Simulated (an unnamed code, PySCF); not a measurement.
# Timings for C3H11NSi: r²SCAN, CCSD(T) and more

C3H11NSi (SMILES CC(N)C[SiH3]) has 16 atoms, and is taken here as neutral and with spin multiplicity 1. A run at the CCSD(T)/def2-SVP level (129 basis functions) needed 13 s in the unnamed code, on 2 threads of an Intel Xeon 6975P-C (Granite Rapids). Every run below took under a minute.

Neighbour distances include: Si–C 1.90 Å, C–N 1.47 Å, C–C 1.54 Å, Si–H 1.49 to 1.50 Å. Single points, computed with the unnamed code. Each one ran with 2 threads of an Intel Xeon 6975P-C (Granite Rapids).
- MP2 (def2-TZVPP, 320 functions; 9 frozen orbitals): 8.7 s; energy −464.34115 hartree, correlation energy −0.87855 hartree
- CCSD(T) (def2-SVP, 129 functions; 9 frozen orbitals): 13 s; energy −463.97722 hartree, correlation energy −0.80932 hartree

No cost ratio is given, since the runs differ in settings.

Another geometry was used too. Neighbour distances include: Si–C 1.90 Å, C–N 1.46 Å, C–C 1.52 to 1.54 Å, Si–H 1.46 to 1.47 Å. TDDFT calculation with polarisability, computed with PySCF 2.14.0 (with in-house routines). Settings: def2-SVPD (192 functions); density fitting; PBE0 (6 singlets and 2 triplets). Result: lowest singlet excitation 6.10 eV, HOMO–LUMO gap 7.27 eV.

Another geometry was used too. Neighbour distances include: Si–C 1.90 Å, C–N 1.45 Å, C–C 1.52 to 1.54 Å, Si–H 1.46 to 1.47 Å. Single point, run with the unnamed code. Settings: def2-SVP (129 functions); no search from other starts. r²SCAN-D4 took 1.5 s on 2 threads of an Intel Xeon 6975P-C (Granite Rapids). Result: energy −464.81768 hartree, HOMO–LUMO gap 6.10 eV.

The CCSD(T)/def2-SVP run was launched with `dft run input.yaml --threads 2 --pin off --max-ram 5220MiB --events-out events.jsonl --progress --plain --runs-dir runs`.

Times are wall-clock times, each measured once on a host shared with other jobs, which makes it rough. The times of the unnamed code are those of a development build of December 2026. Unless noted, its times include a search for a lower state from other starts. Results belong to these settings; their convergence is not shown here.
